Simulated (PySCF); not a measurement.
LuH3O3 at 5 levels of theory: results, times and hardware

LuH3O3 has 7 atoms, and is taken here as neutral and with spin multiplicity 1. A run at the B3LYP level (90 basis functions) needed 4.4 s in PySCF, on 2 threads of an Arm Neoverse V2, building on an earlier run.

Neighbour distances: Lu–O 2.00 Å, O–H 0.95 Å. Single points with forces, run with PySCF 2.14.0. Settings: Lu lcecp-1-SVP with ECP60, O def2-SVP, H def2-SVP (90 functions); density fitting; 14 f electrons in the core, outside the multiplicity; started from an earlier run.

Method  Energy (hartree)  HOMO–LUMO gap (eV)  Dipole (D)  Wall time  Hardware
PBE     −267.25048        3.91                0.01        3.1 s      2 threads, AMD EPYC 9R45 (Zen 5)
M06-L   −267.46272        5.43                0.02        4.1 s      2 threads, AMD EPYC 9R45 (Zen 5)
B3LYP   −267.50573        5.69                0.01        4.4 s      2 threads, Arm Neoverse V2
TPSSh   −267.46906        5.22                0.01        3.9 s      2 threads, AMD EPYC 9R45 (Zen 5)
ωB97X   −267.43253        10.66               0.02        3.5 s      2 threads, AMD EPYC 9R45 (Zen 5)

No ratio to PBE is drawn for the higher levels, because of different hardware or a start from an earlier run.

The B3LYP run was launched with:
    OMP_NUM_THREADS=2 python run.py

Times are wall-clock times, each measured once on a host shared with other jobs, which makes it rough. Results belong to these settings; their convergence is not shown here.
